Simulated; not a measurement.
# How long does CCSD(T) take for Mg2H2F2?

Mg2H2F2 has 6 atoms, and is taken here with a charge of +1 and with spin multiplicity 2. A run at the CCSD(T)/def2-TZVPP level (154 basis functions) took 3.3 min, on 4 threads of an Intel Xeon Platinum 8259CL (Cascade Lake), building on an earlier run. Every run below took under five minutes.

Neighbour distances: Mg–Mg 2.89 Å, Mg–F 1.91 Å, Mg–H 1.69 Å. Single points, run with an electronic-structure code. Settings: unrestricted; no search from other starts; started from an earlier run. Hardware for each run: 4 threads of an Intel Xeon Platinum 8259CL (Cascade Lake).

| Method | Basis | Energy (hartree) | Correlation energy (hartree) | Wall time | Notes |
| --- | --- | --- | --- | --- | --- |
| PBE-D4 | def2-TZVP (138 functions) | −600.52603 | – | 1.7 s |  |
| r²SCAN-D4 | def2-TZVP (138 functions) | −600.83675 | – | 3.4 s |  |
| PBE0-D4 | def2-TZVP (138 functions) | −600.55063 | – | 2.8 s |  |
| CCSD(T) | def2-TZVPP (154 functions) | −600.11915 | −0.93381 | 3.3 min | 4 frozen orbitals |

No ratio to PBE-D4/def2-TZVP is drawn for r²SCAN-D4/def2-TZVP, PBE0-D4/def2-TZVP or CCSD(T)/def2-TZVPP, because of different settings or a start from an earlier run.

The CCSD(T)/def2-TZVPP run was launched with `dft run in.yaml --threads 4 --pin off --events-out ev --progress --plain --max-ram 3916MiB`.

Each time is the wall time of a single run on a shared host, where other jobs can slow it. The program was a development build of December 2026, and later builds may differ in speed. The results hold for the settings shown, and need not be converged.
